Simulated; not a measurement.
# SnH4ClF: results and run times by method

SnH4ClF has 7 atoms, and is taken here as neutral and with spin multiplicity 1. A geometry optimisation at the B3LYP-D4/def2-SVP level (78 basis functions) took 46 s, on 1 thread of an Arm Neoverse V2.

Neighbour distances at the start: Sn–Cl 2.36 Å, Sn–F 1.91 Å, Sn–H 1.70 to 1.71 Å, H–H 0.72 Å. No bond of normal length joins SnH2ClF and H2, which come within 2.12 Å. Geometry optimisation, computed with an electronic-structure code. Settings: def2-SVP (78 functions); core potential. B3LYP-D4 took 46 s on 1 thread of an Arm Neoverse V2. Result: energy −776.63355 hartree, dipole 3.14 D.

Neighbour distances at the start: Sn–Cl 2.36 Å, Sn–F 1.91 Å, Sn–H 1.71 to 1.72 Å, H–H 0.72 Å. No bond of normal length joins SnH2ClF and H2, which come within 2.12 Å. Geometry optimisation, computed with an electronic-structure code. Settings: def2-SVP (78 functions); core potential. PBE took 27 s on 1 thread of an Arm Neoverse V2. Result: energy −776.23587 hartree, dipole 3.02 D.

The B3LYP-D4 run was launched with `dft run input.yaml --threads 1 --pin off --max-ram 2048MiB --backend cpu --events-out ev --progress --plain --runs-dir out`.

Times are wall-clock times, each measured once on a host shared with other jobs, which makes it rough. The times of the program are those of a development build of December 2026. Unless noted, its times include a search for a lower state from other starts. Results belong to these settings; their convergence is not shown here.
